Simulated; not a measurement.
# CH5BSn at 6 levels of theory: results, times and hardware

CH5BSn has 8 atoms, and is taken here as neutral and with spin multiplicity 1. A run at the CCSD(T)/def2-TZVPP level (182 basis functions) needed 59 s, on 2 threads of an Arm Neoverse V1. Every run below took under a minute.

Neighbour distances: B–Sn 2.21 Å, B–C 1.38 Å, Sn–H 1.70 Å, C–H 1.09 Å. Single points, computed with an electronic-structure code. Settings: def2-TZVPP (182 functions); core potential. Each run used 2 threads of an Arm Neoverse V1.
- PBE-D4: 1.9 s; energy −280.08625 hartree
- r²SCAN-D4: 3.7 s; energy −280.22767 hartree
- B3LYP-D4: 2.3 s; energy −280.28652 hartree
- PBE0-D4: 2.4 s; energy −280.11030 hartree, HOMO–LUMO gap 4.83 eV
- ωB97M-V: 8.5 s; energy −280.09886 hartree
- CCSD(T) (6 frozen orbitals): 59 s; energy −279.39027 hartree, correlation energy −0.64266 hartree

With matching settings and hardware, r²SCAN-D4 took about 1.9 times as long as PBE-D4, ωB97M-V about 4.5 times and CCSD(T) about 31 times.

The CCSD(T) run was launched with `dft run in.yaml --threads 2 --pin off --events-out ev --progress --plain --max-ram 4352MiB`.

Each time is the wall time of a single run on a host shared with other jobs, which makes it rough. The program was a development build of December 2026, and later builds may differ in speed. Unless noted, its times include a search for a lower state from other starts. Results belong to these settings; their convergence is not shown here.
